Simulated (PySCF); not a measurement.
# Timings for Sm2N2: r²SCAN, B3LYP and more

Sm2N2 has 4 atoms, and is taken here as neutral and with spin multiplicity 1. A run at the B3LYP level (94 basis functions) took 6.0 s in PySCF, on 2 threads of an Arm Neoverse V1, building on an earlier run. Every run below took under ten seconds.

Neighbour distances: Sm–Sm 3.12 Å, Sm–N 2.10 Å. Single points with forces, run with PySCF 2.14.0. Settings: Sm lcecp-1-SVP with ECP51, N def2-SVP (94 functions); density fitting; 5 f electrons in the core, outside the multiplicity; started from an earlier run. Each run used 2 threads of an Arm Neoverse V1.

| Method | Energy (hartree) | HOMO–LUMO gap (eV) | Wall time |
| --- | --- | --- | --- |
| M06-L | −178.83042 | 2.07 | 8.7 s |
| r²SCAN | −178.82600 | 1.76 | 8.7 s |
| B3LYP | −178.86898 | 2.41 | 6.0 s |
| TPSSh | −178.85453 | 2.01 | 7.6 s |

No ratio to M06-L is drawn for B3LYP or TPSSh, because of a start from an earlier run.

The B3LYP run was launched with `OMP_NUM_THREADS=2 python run.py`.

Times are wall-clock times, each measured once on a host shared with other jobs, which makes it rough. The results hold for the settings shown, and need not be converged.
